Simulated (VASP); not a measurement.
How long does HSE06 take for Si24O48?

The system is a disordered cell of composition Si24O48. A run at the HSE06 level (72 atoms, 1×1×1 k mesh) finished in 7.1 min in VASP, on one NVIDIA H100 GPU and 4 MPI ranks on an AMD EPYC 7R13 (Zen 3).

Cell: 72 atoms, edges of 10.347, 10.347 and 11.376 Å, angles of 90°, 90° and 120°, 14.65 Å³ per atom. Single points with forces and stress, computed with VASP 6.6.1. Settings: plane waves to 520 eV with PAW (O, Si); a 1×1×1 k mesh; no spin polarisation.

Method  Gap (eV)  Pressure (GPa)  Largest force (eV/Å)  Wall time  Hardware                                              Notes
PBEsol  5.22      −7.2            0.007                 11 min     1 MPI rank, AMD EPYC 7R13 (Zen 3)
HSE06   7.11      −10.2           0.174                 7.1 min    1 × NVIDIA H100 + 4 MPI ranks, AMD EPYC 7R13 (Zen 3)  PRECFOCK = Fast

No ratio is drawn from the two times, since the runs differ in hardware and settings. From PBEsol to HSE06 the gap goes from 5.22 to 7.11 eV. The time of HSE06 includes a first step with PBE, which took 1.8 min. A busy host probably lengthened the run of HSE06.

Each step of the HSE06 run was launched with:
    mpirun -np 4 vasp_gam > vasp.out

Each time is the wall time of a single run on a host shared with other jobs, which makes it rough. Other jobs may have used the GPU too. Gaps lie between the cell's highest filled and lowest empty level on the k mesh. The 1×1×1 mesh is coarse, and a denser one would cost more. Results belong to these settings; their convergence is not shown here.
